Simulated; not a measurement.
# C6H2F3 at 7 levels of theory: results, times and hardware

C6H2F3 (SMILES Fc1[c]ccc(F)c1F) has 11 atoms, and is taken here as neutral and with spin multiplicity 2. A run at the B2PLYP/def2-TZVPPD level needed 36 s, on 8 threads of an Arm Neoverse V1.

Neighbour distances: C–F 1.32 to 1.33 Å, C–C 1.36 to 1.39 Å, C–H 1.08 Å. Single points, computed with an electronic-structure code. Settings: def2-TZVPPD; unrestricted. Each run used 8 threads of an Arm Neoverse V1.

| Method | Energy (hartree) | Wall time | Notes |
| --- | --- | --- | --- |
| LDA | −525.50339 | 7.9 s |  |
| PBE-D4 | −528.92801 | 6.5 s |  |
| r²SCAN-D4 | −529.23664 | 13 s |  |
| B3LYP-D4 | −529.49564 | 11 s |  |
| PBE0-D4 | −528.93384 | 11 s |  |
| ωB97M-V | −529.33093 | 62 s |  |
| B2PLYP | −529.12302 | 36 s | 9 frozen orbitals |

No ratio to PBE-D4 is drawn for the higher levels, because of searches for a lower state.

The B2PLYP run was launched with `dft run input.yaml --threads 8 --pin off --max-ram 22528MiB --backend cpu --events-out ev --progress --plain --runs-dir out`.

Times are wall-clock times, each measured once on a shared host, where other jobs can slow it. The program was a development build of December 2026, and later builds may differ in speed. Unless noted, its times include a search for a lower state from other starts. The results hold for the settings shown, and need not be converged.
